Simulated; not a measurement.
# The cost of calculations on C2H3BK

C2H3BK has 7 atoms, and is taken here with a charge of +1 and with spin multiplicity 1. A run at the CCSD(T)/def2-TZVP level (144 basis functions) needed 64 s, on 1 thread of an AMD EPYC (Zen 3). Every run below took under five minutes.

Neighbour distances include: K–C 3.26 Å, K–B 3.07 Å, C–C 1.37 Å, B–C 1.47 to 1.49 Å. Single points, run with an electronic-structure code. Each one ran with 1 thread of an AMD EPYC (Zen 3).

| Method | Basis | Energy (hartree) | Correlation energy (hartree) | HOMO–LUMO gap (eV) | Wall time | Notes |
| --- | --- | --- | --- | --- | --- | --- |
| PBE0 | def2-TZVPD (174 functions) | −702.28991 | – | 7.42 | 17 s | also forces |
| CCSD(T) | def2-TZVP (144 functions) | −701.76150 | −0.60530 | – | 64 s | 8 frozen orbitals |

No ratio is drawn from the two times, since the runs differ in settings.

Another geometry was used too. Neighbour distances include: K–C 3.09 Å, K–B 2.89 Å, C–C 1.35 Å, B–C 1.48 to 1.50 Å. Single point, computed with an electronic-structure code. Settings: def2-SVP (81 functions); no search from other starts. r²SCAN-D4 took 5.1 s on 1 thread of an AMD EPYC (Zen 3). Result: energy −702.30396 hartree.

The CCSD(T)/def2-TZVP run was launched with `dft run input.yaml --threads 1 --pin off --max-ram 2610MiB --events-out events.jsonl --progress --plain --runs-dir runs`.

Each time is the wall time of a single run on a shared host, where other jobs can slow it. The program was a development build of December 2026, and later builds may differ in speed. Unless noted, its times include a search for a lower state from other starts. The results hold for the settings shown, and need not be converged.
